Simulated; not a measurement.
# What r²SCAN and CCSD(T) cost for B3N4H6F

B3N4H6F (SMILES NB1NBNB(F)N1) has 14 atoms, and is taken here as neutral and with spin multiplicity 1. A run at the CCSD(T)/def2-SVP level (142 basis functions) took 63 s, on 2 threads of an Arm Neoverse V2.

Neighbour distances: B–F 1.35 Å, B–N 1.42 to 1.45 Å, N–H 1.01 Å, B–H 1.21 Å. Single points, run with an electronic-structure code. Each run used 2 threads of an Arm Neoverse V2.

| Method | Basis | Energy (hartree) | Correlation energy (hartree) | Wall time | Notes |
| --- | --- | --- | --- | --- | --- |
| MP2 | def2-TZVPP (332 functions) | −396.68443 | −1.35040 | 15 s | 8 frozen orbitals |
| CCSD(T) | def2-SVP (142 functions) | −396.03196 | −1.15705 | 63 s | 8 frozen orbitals |

No cost ratio is given, since the runs differ in settings.

Another geometry was used too. Neighbour distances: B–F 1.35 Å, B–N 1.41 to 1.43 Å, N–H 1.00 to 1.01 Å, B–H 1.17 Å. Single point, computed with an electronic-structure code. Settings: def2-SVP (142 functions); no search from other starts. r²SCAN-D4 took 3.6 s on 2 threads of an Arm Neoverse V2. Result: energy −396.87825 hartree, HOMO–LUMO gap 6.41 eV.

The CCSD(T)/def2-SVP run was launched with `dft run input.yaml --threads 2 --pin off --max-ram 5220MiB --events-out events.jsonl --progress --plain --runs-dir runs`.

Each time is the wall time of a single run on a shared host, where other jobs can slow it. The program was a development build of December 2026, and later builds may differ in speed. Unless noted, its times include a search for a lower state from other starts. Results belong to these settings; their convergence is not shown here.
